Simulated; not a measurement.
# How long does r²SCAN take for CHAlFSi?

CHAlFSi (SMILES C#[Si][Al+][F]) has 5 atoms, and is taken here with a charge of +1 and with spin multiplicity 1. A run at the r²SCAN-D4/def2-SVP level (69 basis functions) took 4.2 s, on 1 thread of an AMD EPYC (Zen 3). Every run below took under ten seconds.

Neighbour distances: Al–Si 2.44 Å, Al–F 1.63 Å, Si–C 1.72 Å, C–H 1.09 Å. Single points, computed with an electronic-structure code. Each run used 1 thread of an AMD EPYC (Zen 3).

| Method | Basis | Energy (hartree) | HOMO–LUMO gap (eV) | Wall time | Notes |
| --- | --- | --- | --- | --- | --- |
| r²SCAN-D4 | def2-SVP (69 functions) | −669.67259 | 1.38 | 4.2 s | no search from other starts |
| HF | STO-3G (29 functions) | −660.26305 | – | 0.75 s |  |

No ratio is drawn from the two times, since the runs differ in settings.

The r²SCAN-D4/def2-SVP run was launched with `dft run input.yaml --threads 1 --pin off --max-ram 2610MiB --events-out events.jsonl --progress --plain --runs-dir runs`.

Times are wall-clock times, each measured once on a host shared with other jobs, which makes it rough. The times of the program are those of a development build of December 2026. Unless noted, its times include a search for a lower state from other starts. Results belong to these settings; their convergence is not shown here.
